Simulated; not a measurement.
# The cost of calculations on C5H7AlO

C5H7AlO (SMILES [CH][C][CH2][AlH-2][O][CH+][CH2+]) has 14 atoms, and is taken here as neutral and with spin multiplicity 1. A run at the r²SCAN-D4/def2-SVP level (137 basis functions) finished in 2.5 s, on 2 threads of an Intel Xeon 6975P-C (Granite Rapids). Every run below took under ten seconds.

Neighbour distances include: Al–O 1.65 Å, Al–C 2.02 Å, C–O 1.35 Å, C–C 1.20 to 1.45 Å. Single points, run with an electronic-structure code. Hardware for each run: 2 threads of an Intel Xeon 6975P-C (Granite Rapids).
- r²SCAN-D4 (def2-SVP, 137 functions; no search from other starts): 2.5 s; energy −511.87682 hartree, HOMO–LUMO gap 4.47 eV
- HF (STO-3G, 46 functions): 0.32 s; energy −503.86934 hartree

No cost ratio is given, since the runs differ in settings.

The r²SCAN-D4/def2-SVP run was launched with `dft run input.yaml --threads 2 --pin off --max-ram 5220MiB --events-out events.jsonl --progress --plain --runs-dir runs`.

Times are wall-clock times, each measured once on a shared host, where other jobs can slow it. The times of the program are those of a development build of December 2026. Unless noted, its times include a search for a lower state from other starts. Results belong to these settings; their convergence is not shown here.
